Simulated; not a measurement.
# How long does PBE0 take for CH6Al2BF?

CH6Al2BF has 11 atoms, and is taken here as neutral and with spin multiplicity 3, which need not be its ground state. A run at the PBE0/def2-TZVPD level (254 basis functions) took 22 s, on 2 threads of an Arm Neoverse V2. Every run below took under a minute.

Neighbour distances include: Al–Al 2.74 Å, Al–F 1.81 to 1.96 Å, Al–C 1.93 to 2.11 Å, Al–B 2.26 Å. Single point, computed with an electronic-structure code. Settings: def2-TZVPD (254 functions); unrestricted. PBE0 took 22 s on 2 threads of an Arm Neoverse V2. Result: energy −650.85971 hartree.

Another geometry was used too. Neighbour distances include: Al–Al 2.67 Å, Al–F 1.72 to 2.02 Å, Al–C 2.03 to 2.08 Å, Al–B 2.23 Å. Single point, computed with an electronic-structure code. Settings: def2-SVP (108 functions); unrestricted; no search from other starts. r²SCAN-D4 took 4.5 s on 2 threads of an Arm Neoverse V2. Result: energy −650.79040 hartree.

The PBE0/def2-TZVPD run was launched with `dft run input.yaml --threads 2 --pin off --max-ram 4350MiB --events-out events.jsonl --progress --plain --runs-dir runs`.

Each time is the wall time of a single run on a host shared with other jobs, which makes it rough. The program was a development build of December 2026, and later builds may differ in speed. Unless noted, its times include a search for a lower state from other starts. The results hold for the settings shown, and need not be converged.
